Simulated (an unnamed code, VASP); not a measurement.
# How long does r²SCAN take for AuTlS?

The system is a crystal of composition AuTlS. A relaxation of cell and atoms at the r²SCAN+rVV10 level (6 atoms, 6×6×4 k mesh) took 88 s in the unnamed code, on 2 threads of an AMD EPYC 7R13 (Zen 3).

Starting cell: 6 atoms, space group P4/nmm, edges of 4.072, 4.072 and 8.019 Å, angles of 90°, 22.16 Å³ per atom. Relaxation of cell and atoms, computed with the unnamed code. Settings: plane waves to 500 eV with PAW; a 6×6×4 k mesh; no spin polarisation. r²SCAN+rVV10 took 88 s on 2 threads of an AMD EPYC 7R13 (Zen 3). Result: relaxed volume 22.72 Å³/atom, gap 0.15 eV.

The cell is the same as at the start above. Single point with forces and stress, computed with VASP 6.6.1. Settings: plane waves to 500 eV with PAW (Au, S, Tl_d); a 4×4×4 k mesh; no spin polarisation. PBEsol result: gap 0.37 eV, pressure −0.1 GPa, largest force 0.019 eV/Å.

The r²SCAN+rVV10 run was launched with `dft run input.yaml --threads 2 --pin off --max-ram 29491MiB --backend cpu --events-out ev --progress --plain --runs-dir out`.

Each time is the wall time of a single run on a shared host, where other jobs can slow it. The times of the unnamed code are those of a development build of December 2026. Gaps are read on the k mesh, which can miss the band edges. Results belong to these settings; their convergence is not shown here.
